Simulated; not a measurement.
# Timings for BeCl2: PBE and r²SCAN

The system is a crystal of composition BeCl2. A run at the r²SCAN level (6 atoms, 4×4×8 k mesh) needed 6.9 s, on 2 threads of an Arm Neoverse V2.

Cell: 6 atoms, space group P4_2/mnm, edges of 6.201, 6.201 and 3.099 Å, angles of 90°, 19.86 Å³ per atom. Single points with forces, stress and bands on a path, run with an electronic-structure code. Settings: a 4×4×8 k mesh; no spin polarisation. Each one ran with 2 threads of an Arm Neoverse V2.
- PBE (plane waves to 420 eV with PAW): 2.9 s; gap 5.24 eV, pressure 0.8 GPa, largest force 0.007 eV/Å
- r²SCAN (plane waves to 500 eV with PAW): 6.9 s; gap 6.01 eV, pressure 0.0 GPa, largest force 0.006 eV/Å

No ratio is drawn from the two times, since the runs differ in settings.

The r²SCAN run was launched with `dft run input.yaml --threads 2 --pin off --max-ram 3686MiB --backend cpu --events-out ev --progress --plain --runs-dir out`.

Times are wall-clock times, each measured once on a host shared with other jobs, which makes it rough. The times of the program are those of a development build of December 2026. Gaps are read on the k mesh, which can miss the band edges. The results hold for the settings shown, and need not be converged.
